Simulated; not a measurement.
# The cost of calculations on C4H6FNO

C4H6FNO (SMILES CC(=CF)C(N)=O) has 13 atoms, and is taken here as neutral and with spin multiplicity 1. A run at the CCSD(T)/def2-SVP level (128 basis functions) needed 38 s, on 2 threads of an Arm Neoverse V2. Every run below took under a minute.

Neighbour distances include: C–F 1.33 Å, C–O 1.22 Å, C–N 1.37 Å, C–C 1.34 to 1.51 Å. Single points, run with an electronic-structure code. Each one ran with 2 threads of an Arm Neoverse V2.

| Method | Basis | Energy (hartree) | Correlation energy (hartree) | Wall time | Notes |
| --- | --- | --- | --- | --- | --- |
| MP2 | def2-TZVPP (301 functions) | −385.20012 | −1.33062 | 14 s | 7 frozen orbitals |
| CCSD(T) | def2-SVP (128 functions) | −384.55892 | −1.14100 | 38 s | 7 frozen orbitals |

No cost ratio is given, since the runs differ in settings.

Another geometry was used too. Neighbour distances include: C–F 1.34 Å, C–O 1.21 Å, C–N 1.36 Å, C–C 1.33 to 1.50 Å. Single point, computed with an electronic-structure code. Settings: def2-SVP (128 functions); no search from other starts. r²SCAN-D4 took 2.0 s on 2 threads of an Arm Neoverse V2. Result: energy −385.36149 hartree.

The CCSD(T)/def2-SVP run was launched with `dft run input.yaml --threads 2 --pin off --max-ram 4350MiB --events-out events.jsonl --progress --plain --runs-dir runs`.

Each time is the wall time of a single run on a host shared with other jobs, which makes it rough. The program was a development build of December 2026, and later builds may differ in speed. Unless noted, its times include a search for a lower state from other starts. The results hold for the settings shown, and need not be converged.
